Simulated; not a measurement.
# Sn3O3F6 at 3 levels of theory: results, times and hardware

Sn3O3F6 has 12 atoms, and is taken here with a charge of +1 and with spin multiplicity 2. A run at the PBE0-D4/def2-SVP level (204 basis functions) took 54 s, on 4 threads of an Arm Neoverse V1. Every run below took under a minute.

Neighbour distances: Sn–Sn 3.47 Å, Sn–F 1.93 to 1.94 Å, Sn–O 1.99 Å. Single points, computed with an electronic-structure code. Settings: def2-SVP (204 functions); unrestricted; no search from other starts; core potential. Each one ran with 4 threads of an Arm Neoverse V1.
- BLYP-D4 (started from an earlier run): 20 s; energy −1466.60126 hartree
- PBE-D4 (started from an earlier run): 22 s; energy −1466.01189 hartree
- PBE0-D4: 54 s; energy −1465.95335 hartree

No ratio to PBE-D4 is drawn for PBE0-D4, since the runs differ in settings.

The PBE0-D4 run was launched with `dft run in.yaml --threads 4 --pin off --events-out ev --progress --plain --max-ram 6963MiB`.

Each time is the wall time of a single run on a host shared with other jobs, which makes it rough. The program was a development build of December 2026, and later builds may differ in speed. Results belong to these settings; their convergence is not shown here.
